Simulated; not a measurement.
Ge5S5: results and run times by method

Ge5S5 has 10 atoms, and is taken here with a charge of +1 and with spin multiplicity 4, which need not be its ground state. A run at the MP2/def2-SVP level (250 basis functions) finished in 29 s, on 4 threads of an AMD EPYC 7B13 (Zen 3), building on an earlier run. Every run below took under a minute.

Neighbour distances: Ge–Ge 2.70 to 2.95 Å, Ge–S 2.24 to 2.67 Å. Single points, run with an electronic-structure code. Settings: unrestricted; no search from other starts. Each run used 4 threads of an AMD EPYC 7B13 (Zen 3).

Method      Basis                     Energy (hartree)  Correlation energy (hartree)  Wall time  Notes
PBE-D4      def2-SVP (250 functions)  −12371.72246      –                             11 s       started from an earlier run
revPBE-D4   def2-SVP (250 functions)  −12372.99931      –                             11 s       started from an earlier run
r²SCAN-D4   def2-SVP (250 functions)  −12373.93499      –                             28 s       started from an earlier run
HF          STO-3G (135 functions)    −12224.72784      –                             8.0 s
PBE0-D4     def2-SVP (250 functions)  −12372.10818      –                             18 s       started from an earlier run
r²SCAN0-D4  def2-SVP (250 functions)  −12373.79443      –                             40 s       started from an earlier run
MP2         def2-SVP (250 functions)  −12364.19176      −1.66913                      29 s       70 frozen orbitals; started from an earlier run

No ratio to PBE-D4/def2-SVP is drawn for the higher levels, because of a start from an earlier run.

The MP2/def2-SVP run was launched with:
    dft run in.yaml --threads 4 --pin off --events-out ev --progress --plain --max-ram 6963MiB

Each time is the wall time of a single run on a host shared with other jobs, which makes it rough. The times of the program are those of a development build of December 2026. Results belong to these settings; their convergence is not shown here.
